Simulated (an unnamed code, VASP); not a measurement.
# Timings for MnSi: PBE, B3LYP and more

The system is a crystal of composition MnSi. A relaxation of cell and atoms at the B3LYP level (2 atoms, 5×5×5 k mesh) took 2.5 min in the unnamed code, on one NVIDIA H100 GPU and 2 threads of an AMD EPYC 7R13 (Zen 3).

Starting cell: 2 atoms, space group Pm-3m, edges of 2.987 Å, angles of 90°, 13.33 Å³ per atom. Relaxations of cell and atoms, computed with the unnamed code. Settings: plane waves to 420 eV with PAW; spin-polarised.

| Method | k mesh | Relaxed volume (Å³/atom) | Gap (eV) | Net moment (μB) | Wall time | Hardware | Notes |
| --- | --- | --- | --- | --- | --- | --- | --- |
| PBE | 9×9×9 | 10.92 | none | 0.15 | 42 s | 2 threads, Intel Xeon at 2.5 GHz (Skylake/Cascade Lake) | also fields on a grid |
| HF | 5×5×5 | 20.84 | none | 4.20 | 4.3 min | 1 × NVIDIA H100 + 2 threads, AMD EPYC 7R13 (Zen 3) |  |
| B3LYP | 5×5×5 | 11.16 | none | 1.00 | 2.5 min | 1 × NVIDIA H100 + 2 threads, AMD EPYC 7R13 (Zen 3) |  |
| HSE06 | 5×5×5 | 15.18 | none | 3.88 | 3.0 min | 1 × NVIDIA H100 + 2 threads, AMD EPYC 7R13 (Zen 3) |  |
| PBE0 | 5×5×5 | 12.67 | none | 2.86 | 70 s | 1 × NVIDIA H100 + 2 threads, AMD EPYC 7R13 (Zen 3) | also fields on a grid |

No ratio to PBE is drawn for B3LYP, HSE06 or PBE0, since the runs differ in hardware and settings.

The cell is the same as at the start above. Single points with forces, stress and bands on a path, computed with the unnamed code. Settings: a 9×9×9 k mesh; spin-polarised. Hardware for each run: 2 threads of an Intel Xeon at 2.5 GHz (Skylake/Cascade Lake).

| Method | Basis | Gap (eV) | Pressure (GPa) | Net moment (μB) | Wall time | Notes |
| --- | --- | --- | --- | --- | --- | --- |
| PBE | PAW, 420 eV | none | −26.1 | 0.87 | 6.6 s |  |
| r²SCAN | PAW, 500 eV | none | −10.1 | 2.69 | 13 s | also fields on a grid |

No ratio is drawn from the two times, since the runs differ in settings.

Starting cell: 2 atoms, space group Pm-3m, edges of 3.072 Å, angles of 90°, 14.50 Å³ per atom. Relaxations of cell and atoms, run with VASP 6.6.1. Further output: populations. Settings: plane waves to 600 eV with PAW (Mn_pv, Si); spin-polarised.

| Method | k mesh | Relaxed volume (Å³/atom) | Gap (eV) | Net moment (μB) |
| --- | --- | --- | --- | --- |
| PBE | 9×9×9 | 10.92 | none | 0.21 |
| HF | 5×5×5 | 21.39 | none | 4.01 |
| PBE0 | 5×5×5 | 14.14 | none | 3.43 |

Each step of the PBE0 (VASP) run was launched with `mpirun -np 4 vasp_std > vasp.out`.

Each time is the wall time of a single run on a shared host, where other jobs can slow it. Other jobs may have used the GPU too. The times of the unnamed code are those of a development build of December 2026. With spin, its times can include a search for a lower state. Some runs may not have reached the lowest state. The results hold for the settings shown, and need not be converged.
